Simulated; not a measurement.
# The cost of calculations on NH2SO2F

NH2SO2F (SMILES N=S(=O)(O)F) has 7 atoms, and is taken here as neutral and with spin multiplicity 1. A run at the MP2/def2-TZVPP level (194 basis functions) took 5.7 s, on 1 thread of an Arm Neoverse V1. Every run below took under a minute.

Neighbour distances include: S–F 1.61 Å, S–O 1.44 to 1.59 Å, N–S 1.50 Å, O–H 0.97 Å. Single points, computed with an electronic-structure code. Each run used 1 thread of an Arm Neoverse V1.
- PBE0 (def2-TZVPD, 221 functions; also forces): 13 s; energy −704.09775 hartree, HOMO–LUMO gap 8.28 eV, dipole 2.21 D
- MP2 (def2-TZVPP, 194 functions; 9 frozen orbitals): 5.7 s; energy −703.51731 hartree, correlation energy −1.13115 hartree
- CCSD(T) (def2-SVP, 84 functions; 9 frozen orbitals): 7.5 s; energy −702.70366 hartree, correlation energy −0.90983 hartree

No ratio to PBE0/def2-TZVPD is drawn for MP2/def2-TZVPP or CCSD(T)/def2-SVP, since the runs differ in settings.

Another geometry was used too. Neighbour distances include: S–F 1.65 Å, S–O 1.41 to 1.56 Å, N–S 1.50 Å, O–H 0.96 Å. Single point, run with an electronic-structure code. Settings: def2-SVP (84 functions); no search from other starts. r²SCAN-D4 took 2.3 s on 1 thread of an Arm Neoverse V1. Result: energy −703.80390 hartree.

The MP2/def2-TZVPP run was launched with `dft run input.yaml --threads 1 --pin off --max-ram 2610MiB --events-out events.jsonl --progress --plain --runs-dir runs`.

Each time is the wall time of a single run on a host shared with other jobs, which makes it rough. The times of the program are those of a development build of December 2026. Unless noted, its times include a search for a lower state from other starts. The results hold for the settings shown, and need not be converged.
